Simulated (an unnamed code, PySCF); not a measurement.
# The cost of calculations on CH10GeSSi2

CH10GeSSi2 (SMILES [SiH3]S[SiH2][CH2][GeH3]) has 15 atoms, and is taken here as neutral and with spin multiplicity 1. A run at the CCSD(T)/def2-SVP level (150 basis functions) took 40 s in the unnamed code, on 4 threads of an Arm Neoverse N1.

Neighbour distances include: Ge–C 1.98 Å, Si–S 2.16 to 2.18 Å, Si–C 1.88 Å, Ge–H 1.55 Å. Single points, run with the unnamed code. Hardware for each run: 4 threads of an Arm Neoverse N1.

| Method | Basis | Energy (hartree) | Correlation energy (hartree) | Wall time | Notes |
| --- | --- | --- | --- | --- | --- |
| MP2 | def2-TZVPP (345 functions) | −3095.43011 | −0.87505 | 17 s | 25 frozen orbitals |
| CCSD(T) | def2-SVP (150 functions) | −3094.71356 | −0.81187 | 40 s | 25 frozen orbitals |

No cost ratio is given, since the runs differ in settings.

Another geometry was used too. Neighbour distances include: Ge–C 1.96 Å, Si–S 2.15 to 2.16 Å, Si–C 1.87 Å, Ge–H 1.54 Å. TDDFT calculation with polarisability, computed with PySCF 2.14.0 (with in-house routines). Settings: def2-SVPD (213 functions); density fitting; continuum solvent, acetonitrile; CAM-B3LYP (6 singlets). Result: lowest singlet excitation 6.24 eV, HOMO–LUMO gap 9.43 eV.

Another geometry was used too. Neighbour distances include: Ge–C 1.97 Å, Si–S 2.14 to 2.15 Å, Si–C 1.90 Å, Ge–H 1.49 to 1.50 Å. Single point, computed with the unnamed code. Settings: def2-SVP (150 functions); no search from other starts. r²SCAN-D4 took 3.9 s on 4 threads of an Arm Neoverse N1. Result: energy −3097.63337 hartree.

The CCSD(T)/def2-SVP run was launched with `dft run input.yaml --threads 4 --pin off --max-ram 7830MiB --events-out events.jsonl --progress --plain --runs-dir runs`.

Times are wall-clock times, each measured once on a shared host, where other jobs can slow it. The times of the unnamed code are those of a development build of December 2026. Unless noted, its times include a search for a lower state from other starts. The results hold for the settings shown, and need not be converged.
